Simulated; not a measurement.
Timings for CH10AlBSi2: LDA, CCSD(T) and more

CH10AlBSi2 (SMILES [SiH3]C[BH][AlH][SiH3]) has 15 atoms, and is taken here as neutral and with spin multiplicity 1. A run at the CCSD(T)/def2-TZVPP level (328 basis functions) took 6.3 min, on 4 threads of an Intel Xeon Platinum 8488C (Sapphire Rapids). Every run below took under ten minutes.

Neighbour distances include: Al–Si 2.47 Å, Si–C 1.91 Å, Al–B 2.13 Å, B–C 1.53 Å. Single points, computed with an electronic-structure code. Hardware for each run: 4 threads of an Intel Xeon Platinum 8488C (Sapphire Rapids).

Method     Basis                       Energy (hartree)  Correlation energy (hartree)  HOMO–LUMO gap (eV)  Dipole (D)  Wall time  Notes
LDA        def2-TZVPP (328 functions)  −886.27034        –                             2.99                –           1.4 s
revPBE-D4  def2-TZVPP (328 functions)  −890.22291        –                             3.19                –           1.8 s
B97M-V     def2-TZVPP (328 functions)  −890.19518        –                             3.47                –           6.5 s
r²SCAN-D4  def2-TZVPP (328 functions)  −890.25793        –                             3.58                1.78        3.5 s      also forces
BHLYP-D4   def2-TZVPP (328 functions)  −890.36244        –                             6.76                –           3.0 s
HSE06-D4   def2-TZVPP (328 functions)  −889.91709        –                             4.21                –           3.3 s
PBE0-D4    def2-TZVPP (328 functions)  −889.94259        –                             4.97                –           2.8 s
PBE-QIDH   def2-TZVPP (328 functions)  −889.66079        –                             –                   –           5.5 s      17 frozen orbitals
MP2        def2-QZVPP (624 functions)  −888.84498        −0.65403                      –                   –           28 s       17 frozen orbitals
RPA@PBE    def2-TZVPP (328 functions)  −889.28570        −1.19298                      –                   –           4.6 s      17 frozen orbitals
CCSD(T)    def2-TZVPP (328 functions)  −888.88601        −0.72295                      –                   –           6.3 min    17 frozen orbitals

On like hardware and at like settings, PBE-QIDH/def2-TZVPP took about 4.1 times as long as LDA/def2-TZVPP, RPA@PBE/def2-TZVPP about 3.4 times and CCSD(T)/def2-TZVPP about 280 times. No ratio to LDA/def2-TZVPP is drawn for r²SCAN-D4/def2-TZVPP or MP2/def2-QZVPP, since the runs differ in settings.

The CCSD(T)/def2-TZVPP run was launched with:
    dft run in.yaml --threads 4 --pin off --events-out ev --progress --plain --max-ram 10444MiB

Each time is the wall time of a single run on a shared host, where other jobs can slow it. The program was a development build of December 2026, and later builds may differ in speed. Unless noted, its times include a search for a lower state from other starts. The results hold for the settings shown, and need not be converged.
